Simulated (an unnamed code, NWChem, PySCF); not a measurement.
# The cost of calculations on C4H9F

C4H9F (SMILES CCC(C)F) has 14 atoms, and is taken here as neutral and with spin multiplicity 1. A run at the CCSD(T)/def2-TZVPP level (281 basis functions) needed 2.1 min in the unnamed code, on 4 threads of an Intel Xeon Platinum 8375C (Ice Lake).

Neighbour distances: C–F 1.40 Å, C–C 1.51 to 1.52 Å, C–H 1.09 to 1.10 Å. Single points, run with the unnamed code. Each run used 4 threads of an Intel Xeon Platinum 8375C (Ice Lake).

| Method | Basis | Energy (hartree) | Correlation energy (hartree) | HOMO–LUMO gap (eV) | Dipole (D) | Wall time | Notes |
| --- | --- | --- | --- | --- | --- | --- | --- |
| PBE-D4 | def2-TZVPP (281 functions) | −257.48131 | – | 7.80 | 1.80 | 2.3 s | also forces |
| r²SCAN-D4 | def2-TZVPP (281 functions) | −257.65620 | – | 8.93 | 1.88 | 3.6 s | also forces |
| PBE0-D4 | def2-TZVPP (281 functions) | −257.51151 | – | 10.18 | – | 2.2 s |  |
| ωB97M-V | def2-TZVPP (281 functions) | −257.67624 | – | 13.97 | 1.91 | 7.5 s | also forces |
| ωB97X-V | def2-TZVPP (281 functions) | −257.72099 | – | 14.49 | – | 5.5 s |  |
| B2PLYP | def2-TZVPP (281 functions) | −257.58860 | – | – | – | 4.6 s | 5 frozen orbitals |
| MP2 | def2-QZVPP (555 functions) | −257.29396 | −1.02174 | – | – | 22 s | 5 frozen orbitals |
| CCSD(T) | def2-TZVPP (281 functions) | −257.29679 | −1.03643 | – | – | 2.1 min | 5 frozen orbitals |

With matching settings and hardware, r²SCAN-D4/def2-TZVPP took about 1.5 times as long as PBE-D4/def2-TZVPP, and ωB97M-V/def2-TZVPP about 3.3 times. No ratio to PBE-D4/def2-TZVPP is drawn for the other higher levels, since the runs differ in settings.

Another geometry was used too. Neighbour distances: C–F 1.39 Å, C–C 1.51 to 1.52 Å, C–H 1.10 to 1.11 Å. NMR calculations, run with PySCF 2.14.0 (with in-house routines). Settings: pcSseg-1 (130 functions); density fitting. Each run used 1 thread of an Intel Xeon Platinum 8259CL (Cascade Lake).

| Method | Mean C shielding (ppm) | Mean H shielding (ppm) | HOMO–LUMO gap (eV) |
| --- | --- | --- | --- |
| PBE | 138.4 | 29.63 | 8.02 |
| PBE0 | 144.4 | 29.73 | 10.47 |

Neighbour distances: C–F 1.40 Å, C–C 1.51 to 1.52 Å, C–H 1.09 to 1.10 Å. Single points with forces, computed with NWChem 7.3.0.

| Method | Basis | Energy (hartree) | HOMO–LUMO gap (eV) | Dipole (D) | Hardware | Notes |
| --- | --- | --- | --- | --- | --- | --- |
| SVWN5 | pcseg-2 (276 functions) | −255.66028 | 7.43 | 1.86 | 1 thread, Intel Xeon Platinum 8488C (Sapphire Rapids) |  |
| B3LYP | 6-31G* (93 functions) | −257.69195 | 10.97 | 1.61 | 1 thread, Intel Xeon 6975P-C (Granite Rapids) | Cartesian functions |

The CCSD(T)/def2-TZVPP run was launched with `dft run in.yaml --threads 4 --pin off --events-out ev --progress --plain --max-ram 10444MiB`.

Each time is the wall time of a single run on a shared host, where other jobs can slow it. The unnamed code was a development build of December 2026, and later builds may differ in speed. Unless noted, its times include a search for a lower state from other starts. Results belong to these settings; their convergence is not shown here.
